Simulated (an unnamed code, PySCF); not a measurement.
# What ωB97M-V cost for SiH3Cl2

SiH3Cl2 has 6 atoms, and is taken here as neutral and with spin multiplicity 2. A run at the ωB97M-V/def2-TZVPP level (168 basis functions) finished in 52 s in PySCF, on 2 threads of an Intel Xeon Platinum 8259CL (Cascade Lake).

Neighbour distances at the start: Si–Cl 2.05 Å, Si–H 1.47 to 1.49 Å. No bond of normal length joins SiH2Cl2 and H, which come within 1.86 Å. Geometry optimisation, run with the unnamed code. Settings: def2-SVP (69 functions); unrestricted; PBE0. Result: energy −1210.87855 hartree, dipole 1.35 D.

Another geometry was used too. Neighbour distances: Si–Cl 2.03 Å, Si–H 1.45 to 1.72 Å. No bond of normal length joins SiH2Cl2 and H, which come within 0.89 Å. Single point, computed with PySCF 2.14.0. Settings: def2-TZVPP (168 functions); unrestricted; density fitting. ωB97M-V took 52 s on 2 threads of an Intel Xeon Platinum 8259CL (Cascade Lake). Result: energy −1211.65043 hartree, dipole 1.37 D.

The ωB97M-V/def2-TZVPP run was launched with `python input.py`.

Times are wall-clock times, each measured once on a shared host, where other jobs can slow it. Results belong to these settings; their convergence is not shown here.
